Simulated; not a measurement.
# CH3AlGeSi at 2 levels of theory: results, times and hardware

CH3AlGeSi has 7 atoms, and is taken here as neutral and with spin multiplicity 1. A run at the r²SCAN-D4/def2-SVP level (97 basis functions) needed 5.4 s, on 1 thread of an Intel Xeon at 2.5 GHz (Skylake/Cascade Lake). Every run below took under ten seconds.

Neighbour distances include: Ge–C 1.96 Å, Al–Si 2.89 Å, Si–C 1.80 Å, Al–C 1.94 Å. Single points, computed with an electronic-structure code. Each one ran with 1 thread of an Intel Xeon at 2.5 GHz (Skylake/Cascade Lake).
- r²SCAN-D4 (def2-SVP, 97 functions; no search from other starts): 5.4 s; energy −2648.20009 hartree, HOMO–LUMO gap 2.41 eV
- HF (STO-3G, 44 functions): 1.1 s; energy −2615.33503 hartree

No ratio is drawn from the two times, since the runs differ in settings.

The r²SCAN-D4/def2-SVP run was launched with `dft run input.yaml --threads 1 --pin off --max-ram 2610MiB --events-out events.jsonl --progress --plain --runs-dir runs`.

Times are wall-clock times, each measured once on a host shared with other jobs, which makes it rough. The program was a development build of December 2026, and later builds may differ in speed. Unless noted, its times include a search for a lower state from other starts. The results hold for the settings shown, and need not be converged.
